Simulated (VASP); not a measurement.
What PBE and r²SCAN cost for CuSnO

The system is a crystal of composition CuSnO. A run at the r²SCAN level (6 atoms, 12×12×6 k mesh) took 15 min in VASP, with 1 MPI rank on an Intel Xeon.

Cell: 6 atoms, space group P6_3/mmc, edges of 4.294, 4.294 and 6.039 Å, angles of 90°, 90° and 120°, 16.07 Å³ per atom. Single points with forces and stress, computed with VASP 6.6.1. Settings: a 12×12×6 k mesh; no spin polarisation.

Method  Basis                      Gap (eV)  Pressure (GPa)  Wall time  Hardware
PBE     PAW (Cu, O, Sn_d), 600 eV  none      0.0             5.8 min    1 MPI rank, AMD EPYC (Zen 5)
r²SCAN  PAW (Cu, O, Sn_d), 660 eV  none      −3.1            15 min     1 MPI rank, Intel Xeon

No cost ratio is given, since the runs differ in hardware and settings. The time of r²SCAN includes a first step with PBE, which took 5.4 min.

Each step of the r²SCAN run was launched with:
    mpirun -np 1 vasp_std > vasp.out

Times are wall-clock times, each measured once on a shared host, where other jobs can slow it. Results belong to these settings; their convergence is not shown here.
